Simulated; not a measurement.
Zn47HO48: results and run times by method

The system is a supercell of composition Zn47HO48. A run at the HSE06 level (96 atoms, 1×1×1 shifted k mesh) finished in 82 s, on one NVIDIA GB200 GPU and 8 threads of an Arm Neoverse V2.

Cell: 96 atoms, edges of 9.690, 11.189 and 10.429 Å, angles of 90°, 11.78 Å³ per atom. Single point with forces, populations and analysis of states, computed with an electronic-structure code. Settings: plane waves to 420 eV with PAW; a 1×1×1 shifted k mesh; spin-polarised; symmetry off. HSE06 took 82 s on one NVIDIA GB200 GPU and 8 threads of an Arm Neoverse V2. Result: gap 0.53 eV, largest force 0.886 eV/Å, net moment 1.00 μB.

At one k point in this cell, the results of HSE06 may be off. The forces show that the atoms are well away from equilibrium.

Starting cell: 96 atoms, edges of 9.690, 11.189 and 10.429 Å, angles of 90°, 11.78 Å³ per atom. Its atoms' positions may differ from those above. Relaxation of the atoms, computed with an electronic-structure code. Further output: populations. Settings: plane waves to 420 eV with PAW; a 1×1×1 shifted k mesh; spin-polarised; symmetry off. PBEsol took 16 s on one NVIDIA GB200 GPU and 8 threads of an Arm Neoverse V2. Result: gap 0.09 eV, net moment 0.98 μB.

The HSE06 run was launched with:
    dft run in.yaml --threads 8 --pin off --max-ram 118750MiB --runs-dir r --events-out ev --progress --plain --backend cuda --devices 0, --max-vram 170GiB

Times are wall-clock times, each measured once on a host shared with other jobs, which makes it rough. Other jobs may have used the GPU too. The program was a development build of December 2026, and later builds may differ in speed. With spin, its times can include a search for a lower state. Gaps lie between the cell's highest filled and lowest empty level on the k mesh. Results belong to these settings; their convergence is not shown here.
